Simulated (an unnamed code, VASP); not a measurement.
# How long does r²SCAN take for Be3Sb?

The system is a crystal of composition Be3Sb. A relaxation of cell and atoms at the r²SCAN level (4 atoms, 6×6×6 k mesh) finished in 11 s in the unnamed code, on 1 thread of an Arm Neoverse V1.

Starting cell: 4 atoms, space group Fm-3m, edges of 4.048 Å, angles of 60°, 11.72 Å³ per atom. Relaxation of cell and atoms, run with the unnamed code. Settings: plane waves to 500 eV with PAW; a 6×6×6 k mesh; no spin polarisation. r²SCAN took 11 s on 1 thread of an Arm Neoverse V1. Result: relaxed volume 13.67 Å³/atom, no gap.

Starting cell: 4 atoms, space group Fm-3m, edges of 4.341 Å, angles of 60°, 14.46 Å³ per atom. Relaxation of cell and atoms, run with VASP 6.6.1. Settings: plane waves to 600 eV with PAW (Be, Sb); a 14×14×14 k mesh; no spin polarisation; PBE. Result: relaxed volume 13.70 Å³/atom, no gap.

The r²SCAN run was launched with `dft run input.yaml --threads 1 --pin off --max-ram 2560MiB --backend cpu --events-out ev --progress --plain --runs-dir out`.

Each time is the wall time of a single run on a shared host, where other jobs can slow it. The times of the unnamed code are those of a development build of December 2026. The results hold for the settings shown, and need not be converged.
